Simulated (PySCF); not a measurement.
# C12H20SeSi at 2 levels of theory: results, times and hardware

C12H20SeSi (SMILES CCCC[Se][Si](C)(C)c1ccccc1) has 34 atoms, and is taken here as neutral and with spin multiplicity 1. An NMR calculation at the PBE0/pcSseg-2 level (818 basis functions) took 32 s in PySCF, on 4 threads of an AMD EPYC 9R45 (Zen 5). Every run below took under a minute.

Neighbour distances include: Si–Se 2.29 Å, C–Se 1.97 Å, Si–C 1.88 Å, C–C 1.39 to 1.52 Å. NMR calculations, computed with PySCF 2.14.0 (with in-house routines). Settings: pcSseg-2 (818 functions); density fitting. Hardware for each run: 4 threads of an AMD EPYC 9R45 (Zen 5).

| Method | Mean C shielding (ppm) | Mean H shielding (ppm) | HOMO–LUMO gap (eV) | Wall time |
| --- | --- | --- | --- | --- |
| KT3 | 106.0 | 28.75 | 3.61 | 15 s |
| PBE0 | 103.3 | 28.60 | 5.45 | 32 s |

No cost ratio is given, since the runs differ in settings.

Times are wall-clock times, each measured once on a host shared with other jobs, which makes it rough. The results hold for the settings shown, and need not be converged.
